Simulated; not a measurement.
# In27P27F at 2 levels of theory: results, times and hardware

The system is a supercell of composition In27P27F with a charge of +1 per cell. A run at the HSE06 level (55 atoms, 1×1×1 shifted k mesh) took 44 s, on one NVIDIA H100 GPU and 4 threads of an AMD EPYC 7R13 (Zen 3), building on an earlier run.

Cell: 55 atoms, edges of 12.533 Å, angles of 60°, 25.31 Å³ per atom. Single points with forces, run with an electronic-structure code. Settings: no spin polarisation. Each run used one NVIDIA H100 GPU and 4 threads of an AMD EPYC 7R13 (Zen 3).

| Method | Basis | k mesh | Gap (eV) | Largest force (eV/Å) | Wall time | Notes |
| --- | --- | --- | --- | --- | --- | --- |
| r²SCAN | PAW (an earlier set), 500 eV | 2×2×2 shifted | none | 0.176 | 5.6 s |  |
| HSE06 | PAW (an earlier set), 420 eV | 1×1×1 shifted | 0.19 | 0.096 | 44 s | started from an earlier run; also populations and analysis of states |

No cost ratio is given, since the runs differ in settings. At one k point in this cell, the results of HSE06 may be off.

Each time is the wall time of a single run on a shared host, where other jobs can slow it. Other jobs may have used the GPU too. The times of the program are those of a development build of December 2026. Gaps lie between the cell's highest filled and lowest empty level on the k mesh. The results hold for the settings shown, and need not be converged.
